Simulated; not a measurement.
# Ba3LaTa3O12: results and run times by method

The system is a crystal of composition Ba3LaTa3O12. A run at the r²SCAN level (19 atoms, 5×5×5 k mesh) took 2.5 min, on 1 thread of an Intel Xeon Platinum 8259CL (Cascade Lake). Every run below took under five minutes.

Cell: 19 atoms, space group R3m, edges of 9.899 Å, angles of 34.1°, 14.34 Å³ per atom. Single points with forces, stress, populations and field gradients, computed with an electronic-structure code. Settings: a 5×5×5 k mesh; no spin polarisation. Hardware for each run: 1 thread of an Intel Xeon Platinum 8259CL (Cascade Lake).
- PBE (plane waves to 420 eV with PAW): 66 s; gap 3.23 eV, pressure −1.6 GPa, largest force 0.236 eV/Å
- r²SCAN (plane waves to 500 eV with PAW; also fields on a grid): 2.5 min; gap 3.67 eV, pressure −5.3 GPa, largest force 0.661 eV/Å

No ratio is drawn from the two times, since the runs differ in settings.

The r²SCAN run was launched with `dft run input.yaml --threads 1 --pin off --max-ram 2560MiB --backend cpu --events-out ev --progress --plain --runs-dir out`.

Times are wall-clock times, each measured once on a host shared with other jobs, which makes it rough. The times of the program are those of a development build of December 2026. Gaps are read on the k mesh, which can miss the band edges. The results hold for the settings shown, and need not be converged.
